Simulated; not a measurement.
# Timings for NaBNH3O: HF and r²SCAN

NaBNH3O has 7 atoms, and is taken here as neutral and with spin multiplicity 1. A run at the r²SCAN-D4/def2-SVP level (72 basis functions) needed 5.4 s, on 1 thread of an AMD EPYC (Zen 3). Every run below took under ten seconds.

Neighbour distances include: Na–O 2.18 Å, Na–B 2.66 Å, B–O 1.20 Å, B–N 1.37 Å. Single points, run with an electronic-structure code. Hardware for each run: 1 thread of an AMD EPYC (Zen 3).
- r²SCAN-D4 (def2-SVP, 72 functions; no search from other starts): 5.4 s; energy −318.67285 hartree
- HF (STO-3G, 27 functions): 0.88 s; energy −313.52314 hartree

No cost ratio is given, since the runs differ in settings. A busy host probably lengthened the run of r²SCAN-D4/def2-SVP.

The r²SCAN-D4/def2-SVP run was launched with `dft run input.yaml --threads 1 --pin off --max-ram 2610MiB --events-out events.jsonl --progress --plain --runs-dir runs`.

Each time is the wall time of a single run on a host shared with other jobs, which makes it rough. The program was a development build of December 2026, and later builds may differ in speed. Unless noted, its times include a search for a lower state from other starts. The results hold for the settings shown, and need not be converged.
